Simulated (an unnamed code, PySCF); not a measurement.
# How long does CCSD(T) take for C2H5F3Si?

C2H5F3Si (SMILES FC(F)(F)C[SiH3]) has 11 atoms, and is taken here as neutral and with spin multiplicity 1. A run at the CCSD(T)/def2-SVP level (113 basis functions) needed 17 s in the unnamed code, on 2 threads of an AMD EPYC 7R43 (Zen 3).

Neighbour distances include: Si–C 1.92 Å, C–F 1.35 Å, C–C 1.49 Å, Si–H 1.46 Å. NMR calculations, computed with PySCF 2.14.0 (with in-house routines). Settings: pcSseg-1 (134 functions); density fitting. Each one ran with 1 thread of an Arm Neoverse N1.

| Method | Mean C shielding (ppm) | Mean H shielding (ppm) | HOMO–LUMO gap (eV) | Notes |
| --- | --- | --- | --- | --- |
| PW91 | 99.8 | 28.56 | 8.04 |  |
| PBE0 | 108.6 | 28.64 | 10.33 | also field gradients |

Another geometry was used too. Neighbour distances include: Si–C 1.91 Å, C–F 1.35 Å, C–C 1.51 Å, Si–H 1.49 Å. Single points, run with the unnamed code. Each run used 2 threads of an AMD EPYC 7R43 (Zen 3).

| Method | Basis | Energy (hartree) | Correlation energy (hartree) | Wall time | Notes |
| --- | --- | --- | --- | --- | --- |
| MP2 | def2-TZVPP (267 functions) | −667.29118 | −1.20243 | 7.5 s | 10 frozen orbitals |
| CCSD(T) | def2-SVP (113 functions) | −666.51493 | −0.99110 | 17 s | 10 frozen orbitals |

No cost ratio is given, since the runs differ in settings.

Neighbour distances include: Si–C 1.92 Å, C–F 1.35 Å, C–C 1.49 Å, Si–H 1.46 Å. Single point, run with the unnamed code. Settings: def2-SVP (113 functions); no search from other starts. r²SCAN-D4 took 1.8 s on 2 threads of an AMD EPYC 7R43 (Zen 3). Result: energy −667.67594 hartree.

The CCSD(T)/def2-SVP run was launched with `dft run input.yaml --threads 2 --pin off --max-ram 4350MiB --events-out events.jsonl --progress --plain --runs-dir runs`.

Times are wall-clock times, each measured once on a host shared with other jobs, which makes it rough. The times of the unnamed code are those of a development build of December 2026. Unless noted, its times include a search for a lower state from other starts. The results hold for the settings shown, and need not be converged.
